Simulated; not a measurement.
# Timings for C5H7NO2: HF and r²SCAN

C5H7NO2 (SMILES COC1=CCNC1=O) has 15 atoms, and is taken here as neutral and with spin multiplicity 1. A run at the r²SCAN-D4/def2-SVP level (147 basis functions) needed 1.6 s, on 4 threads of an Arm Neoverse V2.

Neighbour distances include: C–O 1.21 to 1.42 Å, C–N 1.36 to 1.44 Å, C–C 1.34 to 1.50 Å, N–H 1.01 Å. Single points, computed with an electronic-structure code. Hardware for each run: 4 threads of an Arm Neoverse V2.
- r²SCAN-D4 (def2-SVP, 147 functions; no search from other starts): 1.6 s; energy −399.41636 hartree
- HF (STO-3G, 47 functions): 0.20 s; energy −392.48490 hartree

No ratio is drawn from the two times, since the runs differ in settings.

The r²SCAN-D4/def2-SVP run was launched with `dft run input.yaml --threads 4 --pin off --max-ram 7830MiB --events-out events.jsonl --progress --plain --runs-dir runs`.

Each time is the wall time of a single run on a host shared with other jobs, which makes it rough. The program was a development build of December 2026, and later builds may differ in speed. Unless noted, its times include a search for a lower state from other starts. The results hold for the settings shown, and need not be converged.
